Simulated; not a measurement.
# What PBEsol and PBE0 cost for Zn8Sn4O15

The system is a supercell of composition Zn8Sn4O15 with a charge of +2 per cell. A run at the PBE0 level (27 atoms, 1×1×1 k mesh) finished in 14 s, on 8 threads of an Intel Xeon Platinum 8259CL (Cascade Lake). Every run below took under a minute.

Starting cell: 27 atoms, edges of 5.993, 6.243 and 8.672 Å, angles of 90°, 12.02 Å³ per atom. Relaxation of the atoms, run with an electronic-structure code. Settings: plane waves to 420 eV with PAW (an earlier set); a 1×1×1 k mesh; no spin polarisation. PBEsol took 14 s on 8 threads of an Intel Xeon Platinum 8259CL (Cascade Lake). Result: gap 0.38 eV.

Cell: 27 atoms, edges of 5.993, 6.243 and 8.672 Å, angles of 90°, 12.02 Å³ per atom. Its atoms' positions may differ from those above. Single point with forces, run with an electronic-structure code. Settings: plane waves to 420 eV with PAW (an earlier set); a 1×1×1 k mesh; no spin polarisation. PBE0 took 14 s on 8 threads of an Intel Xeon Platinum 8259CL (Cascade Lake). Result: gap 2.94 eV, largest force 0.521 eV/Å.

The forces show that the atoms are well away from equilibrium.

The PBE0 run was launched with `dft run input.yaml --threads 8 --pin off --max-ram 18841MiB --backend cpu --events-out ev --progress --plain --runs-dir out`.

Times are wall-clock times, each measured once on a host shared with other jobs, which makes it rough. The times of the program are those of a development build of December 2026. Gaps lie between the cell's highest filled and lowest empty level on the k mesh. The 1×1×1 mesh is coarse, and a denser one would cost more. The results hold for the settings shown, and need not be converged.
